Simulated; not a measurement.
# SnHOF3: results and run times by method

SnHOF3 has 6 atoms, and is taken here as neutral and with spin multiplicity 3, which need not be its ground state. A run at the CCSD(T)/def2-SVP level (87 basis functions) took 27 s, on 2 threads of an Intel Xeon 6975P-C (Granite Rapids).

Neighbour distances: Sn–F 1.93 to 1.97 Å, O–H 0.99 Å. No bond of normal length joins SnF3 and HO, which come within 1.83 Å. Single points, computed with an electronic-structure code. Settings: unrestricted; core potential. Each run used 2 threads of an Intel Xeon 6975P-C (Granite Rapids).
- MP2 (def2-TZVPP, 188 functions; 8 frozen orbitals): 11 s; energy −588.55758 hartree, correlation energy −1.25624 hartree
- CCSD(T) (def2-SVP, 87 functions; 8 frozen orbitals): 27 s; energy −587.64655 hartree, correlation energy −0.84289 hartree

No ratio is drawn from the two times, since the runs differ in settings.

The CCSD(T)/def2-SVP run was launched with `dft run input.yaml --threads 2 --pin off --max-ram 5220MiB --events-out events.jsonl --progress --plain --runs-dir runs`.

Each time is the wall time of a single run on a host shared with other jobs, which makes it rough. The times of the program are those of a development build of December 2026. Unless noted, its times include a search for a lower state from other starts. The results hold for the settings shown, and need not be converged.
